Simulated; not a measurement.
C4H10BFO2 at 3 levels of theory: results, times and hardware

C4H10BFO2 (SMILES COB(F)OC(C)C) has 18 atoms, and is taken here as neutral and with spin multiplicity 1. A run at the CCSD(T)/def2-SVP level (162 basis functions) needed 76 s, on 4 threads of an Arm Neoverse V1. Every run below took under five minutes.

Neighbour distances include: C–O 1.41 to 1.44 Å, B–F 1.34 Å, B–O 1.35 Å, C–C 1.53 Å. Single points, run with an electronic-structure code. Each one ran with 4 threads of an Arm Neoverse V1.

Method   Basis                       Energy (hartree)  Correlation energy (hartree)  Wall time  Notes
MP2      def2-TZVPP (388 functions)  −432.99714        −1.50666                      13 s       8 frozen orbitals
CCSD(T)  def2-SVP (162 functions)    −432.28750        −1.30107                      76 s       8 frozen orbitals

No ratio is drawn from the two times, since the runs differ in settings.

Another geometry was used too. Neighbour distances include: C–O 1.41 to 1.42 Å, B–F 1.35 Å, B–O 1.33 to 1.35 Å, C–C 1.53 Å. Single point, computed with an electronic-structure code. Settings: def2-SVP (162 functions); no search from other starts. r²SCAN-D4 took 2.3 s on 4 threads of an Arm Neoverse V1. Result: energy −433.18822 hartree.

The CCSD(T)/def2-SVP run was launched with:
    dft run input.yaml --threads 4 --pin off --max-ram 7830MiB --events-out events.jsonl --progress --plain --runs-dir runs

Times are wall-clock times, each measured once on a shared host, where other jobs can slow it. The times of the program are those of a development build of December 2026. Unless noted, its times include a search for a lower state from other starts. The results hold for the settings shown, and need not be converged.
